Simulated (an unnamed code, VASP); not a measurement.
# Timings for Ag: PBE and r²SCAN

The system is a crystal of composition Ag. A run at the r²SCAN level (2 atoms, 20×20×12 k mesh) needed 4.4 min in the unnamed code, on 1 thread of an Intel Xeon at 2.5 GHz (Skylake/Cascade Lake).

Cell: 2 atoms, space group P6_3/mmc, edges of 2.930, 2.930 and 4.809 Å, angles of 90°, 90° and 120°, 17.88 Å³ per atom. Single points with forces, stress, bands on a path, DOS, Bader charges and populations, computed with the unnamed code. Settings: a 20×20×12 k mesh; no spin polarisation. Hardware for each run: 1 thread of an Intel Xeon at 2.5 GHz (Skylake/Cascade Lake).

| Method | Basis | Gap (eV) | Pressure (GPa) | Wall time | Notes |
| --- | --- | --- | --- | --- | --- |
| PBE | PAW, 420 eV | none | 0.0 | 2.5 min |  |
| r²SCAN | PAW, 500 eV | none | −3.0 | 4.4 min | also fields on a grid |

No ratio is drawn from the two times, since the runs differ in settings.

Starting cell: 2 atoms, space group Cmcm, edges of 3.049, 3.049 and 5.073 Å, angles of 90°, 90° and 121.8°, 20.04 Å³ per atom. Relaxation of cell and atoms, run with VASP 6.6.1. Settings: plane waves to 550 eV with PAW (Ag); an 8×8×4 k mesh; no spin polarisation; r²SCAN. Result: relaxed volume 17.46 Å³/atom, no gap.

r²SCAN includes a first relaxation with PBE.

The r²SCAN (unnamed code) run was launched with `dft run input.yaml --threads 1 --pin off --max-ram 2560MiB --backend cpu --events-out ev --progress --plain --runs-dir out`.

Times are wall-clock times, each measured once on a shared host, where other jobs can slow it. The unnamed code was a development build of December 2026, and later builds may differ in speed. The results hold for the settings shown, and need not be converged.
